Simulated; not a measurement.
# Timings for Zr6O16: LDA and r²SCAN

The system is a slab of composition Zr6O16. A run at the r²SCAN level (22 atoms, 7×4×1 k mesh) finished in 61 s, on 2 threads of an Intel Xeon 6975P-C (Granite Rapids).

Cell: 22 atoms, edges of 3.601, 6.349 and 25.696 Å, angles of 90°. Single points with forces and stress, computed with an electronic-structure code. Settings: a 7×4×1 k mesh; no spin polarisation. Each run used 2 threads of an Intel Xeon 6975P-C (Granite Rapids).

| Method | Basis | Gap (eV) | Largest force (eV/Å) | Wall time |
| --- | --- | --- | --- | --- |
| LDA | PAW, 420 eV | none | – | 36 s |
| r²SCAN | PAW, 500 eV | none | 2.171 | 61 s |

No ratio is drawn from the two times, since the runs differ in settings. The forces show that the atoms are well away from equilibrium.

The starting cell is the same as above. Relaxation of the atoms, computed with an electronic-structure code. Settings: plane waves to 500 eV with PAW; a 7×4×1 k mesh; no spin polarisation. r²SCAN took 17 min on 2 threads of an Intel Xeon 6975P-C (Granite Rapids). Result: gap 2.68 eV.

The r²SCAN (single point) run was launched with `dft run input.yaml --threads 2 --pin off --max-ram 5120MiB --backend cpu --events-out ev --progress --plain --runs-dir out`.

Each time is the wall time of a single run on a shared host, where other jobs can slow it. The times of the program are those of a development build of December 2026. Gaps lie between the cell's highest filled and lowest empty level on the k mesh. Results belong to these settings; their convergence is not shown here.
